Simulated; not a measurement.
# How long does CCSD(T) take for CH9B3OSiZn?

CH9B3OSiZn has 16 atoms, and is taken here as neutral and with spin multiplicity 1. A run at the CCSD(T)/def2-TZVPP level (387 basis functions) took 11 s, on one NVIDIA H100 GPU and 2 threads of an AMD EPYC 7R13 (Zen 3). Every run below took under a minute.

Neighbour distances include: Zn–C 1.98 Å, Zn–B 2.23 to 2.30 Å, Si–O 1.65 Å, B–Si 2.00 Å. Single points, computed with an electronic-structure code. Each run used one NVIDIA H100 GPU and 2 threads of an AMD EPYC 7R13 (Zen 3).

| Method | Basis | Energy (hartree) | Correlation energy (hartree) | HOMO–LUMO gap (eV) | Dipole (D) | Wall time | Notes |
| --- | --- | --- | --- | --- | --- | --- | --- |
| LDA | def2-TZVPP (387 functions) | −2256.29855 | – | 1.94 | – | 1.7 s |  |
| revPBE-D4 | def2-TZVPP (387 functions) | −2261.96423 | – | 2.09 | – | 1.8 s |  |
| B97M-V | def2-TZVPP (387 functions) | −2261.75473 | – | 2.46 | – | 2.8 s |  |
| r²SCAN-D4 | def2-TZVPP (387 functions) | −2262.01378 | – | 2.57 | 0.83 | 2.7 s | also forces |
| HF | aug-cc-pVTZ (580 functions) | −2258.78235 | – | – | – | 4.3 s |  |
| HSE06-D4 | def2-TZVPP (387 functions) | −2261.54053 | – | 3.30 | – | 2.4 s |  |
| PBE0-D4 | def2-TZVPP (387 functions) | −2261.56160 | – | 4.08 | – | 1.9 s |  |
| ωB97X-V | def2-TZVPP (387 functions) | −2261.90220 | – | 8.50 | – | 3.0 s |  |
| B2PLYP | def2-TZVPP (387 functions) | −2261.59530 | – | – | – | 2.7 s | 19 frozen orbitals |
| MP2 | def2-QZVPP (725 functions) | −2260.24513 | −1.44106 | – | – | 4.8 s | 19 frozen orbitals |
| RPA@PBE | def2-TZVPP (387 functions) | −2260.75986 | −2.12424 | – | – | 3.7 s | 19 frozen orbitals |
| CCSD(T) | def2-TZVPP (387 functions) | −2260.16588 | −1.42132 | – | – | 11 s | 19 frozen orbitals |

No ratio to LDA/def2-TZVPP is drawn for the higher levels, because of different settings or a GPU on a shared host.

The CCSD(T)/def2-TZVPP run was launched with `dft run in.yaml --threads 2 --pin off --events-out ev --progress --plain --max-ram 32768MiB --backend cuda --devices 0, --max-vram 18GiB`.

Each time is the wall time of a single run on a shared host, where other jobs can slow it. Other jobs may have used the GPU too. The program was a development build of December 2026, and later builds may differ in speed. Unless noted, its times include a search for a lower state from other starts. Results belong to these settings; their convergence is not shown here.
